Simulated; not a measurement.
# How long does HSE06 take for NaMg31Se32?

The system is a supercell of composition NaMg31Se32. A run at the HSE06 level (64 atoms, 1×1×1 shifted k mesh) finished in 4.0 min, on one NVIDIA GB300 GPU and 8 threads of an Arm Neoverse V2.

Cell: 64 atoms, edges of 10.899 Å, angles of 90°, 20.23 Å³ per atom. Single point with forces, populations and analysis of states, computed with an electronic-structure code. Settings: plane waves to 420 eV with PAW; a 1×1×1 shifted k mesh; spin-polarised; symmetry off. HSE06 took 4.0 min on one NVIDIA GB300 GPU and 8 threads of an Arm Neoverse V2. Result: largest force 0.027 eV/Å.

At one k point in this cell, the results of HSE06 may be off.

Another structure of this composition, at the start: 64 atoms, edges of 11.874 Å, angles of 90°, 26.16 Å³ per atom. Relaxation of the atoms, run with an electronic-structure code. Further output: populations. Settings: plane waves to 420 eV with PAW; a 1×1×1 shifted k mesh; spin-polarised; symmetry off. PBEsol took 11 s on one NVIDIA GB300 GPU and 8 threads of an Arm Neoverse V2. Result: no gap, net moment 1.00 μB.

The HSE06 run was launched with `dft run in.yaml --threads 8 --pin off --max-ram 118750MiB --runs-dir r --events-out ev --progress --plain --backend cuda --devices 0,`.

Each time is the wall time of a single run on a shared host, where other jobs can slow it. Other jobs may have used the GPU too. The program was a development build of December 2026, and later builds may differ in speed. With spin, its times can include a search for a lower state. The 1×1×1 mesh is coarse, and a denser one would cost more. The results hold for the settings shown, and need not be converged.
